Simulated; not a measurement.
# Timings for Mg2Cu: PBE and r²SCAN

The system is a crystal of composition Mg2Cu. A relaxation of cell and atoms at the r²SCAN level (6 atoms, 10×10×10 k mesh) needed 7.0 min, on 1 thread of a virtual AMD Turin (Zen 5). Every run below took under ten minutes.

Starting cell: 6 atoms, space group Ibam, edges of 5.289 Å, angles of 107.1°, 101.3° and 120.6°, 18.40 Å³ per atom. Relaxations of cell and atoms, computed with an electronic-structure code. Settings: a 10×10×10 k mesh; no spin polarisation.
- PBE (plane waves to 420 eV with PAW): 3.2 min on 1 thread of an Intel Xeon 6975P-C (Granite Rapids); relaxed volume 18.27 Å³/atom, no gap
- r²SCAN (plane waves to 500 eV with PAW): 7.0 min on 1 thread of a virtual AMD Turin (Zen 5); relaxed volume 17.79 Å³/atom, no gap

No ratio is drawn from the two times, since the runs differ in hardware and settings.

The r²SCAN run was launched with `dft run input.yaml --threads 1 --pin off --max-ram 3072MiB --backend cpu --events-out ev --progress --plain --runs-dir out`.

Times are wall-clock times, each measured once on a host shared with other jobs, which makes it rough. The program was a development build of December 2026, and later builds may differ in speed. The results hold for the settings shown, and need not be converged.
